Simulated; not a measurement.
# Timings for MgInH2SeO: r²SCAN, CCSD(T) and more

MgInH2SeO has 6 atoms, and is taken here as neutral and with spin multiplicity 2. A run at the CCSD(T)/def2-SVP level (100 basis functions) needed 65 s, on 2 threads of an Arm Neoverse V1. Every run below took under five minutes.

Neighbour distances include: In–Se 2.62 Å, Mg–In 3.29 Å, In–O 2.25 Å, Mg–Se 2.61 Å. Single points, computed with an electronic-structure code. Settings: unrestricted; core potential. Each run used 2 threads of an Arm Neoverse V1.
- PBE0 (def2-TZVPD, 206 functions; also forces): 29 s; energy −2867.86931 hartree, dipole 5.45 D
- MP2 (def2-TZVPP, 189 functions; 15 frozen orbitals): 27 s; energy −2865.82546 hartree, correlation energy −0.97502 hartree
- CCSD(T) (def2-SVP, 100 functions; 15 frozen orbitals): 65 s; energy −2864.94930 hartree, correlation energy −0.56655 hartree

No ratio to PBE0/def2-TZVPD is drawn for MP2/def2-TZVPP or CCSD(T)/def2-SVP, since the runs differ in settings.

Another geometry was used too. Neighbour distances include: In–Se 2.89 Å, Mg–In 3.50 Å, In–O 2.32 Å, Mg–Se 2.56 Å. Single point, run with an electronic-structure code. Settings: def2-SVP (100 functions); unrestricted; no search from other starts; core potential. r²SCAN-D4 took 8.1 s on 2 threads of an Arm Neoverse V1. Result: energy −2867.86767 hartree.

The CCSD(T)/def2-SVP run was launched with `dft run input.yaml --threads 2 --pin off --max-ram 4350MiB --events-out events.jsonl --progress --plain --runs-dir runs`.

Times are wall-clock times, each measured once on a shared host, where other jobs can slow it. The program was a development build of December 2026, and later builds may differ in speed. Unless noted, its times include a search for a lower state from other starts. The results hold for the settings shown, and need not be converged.
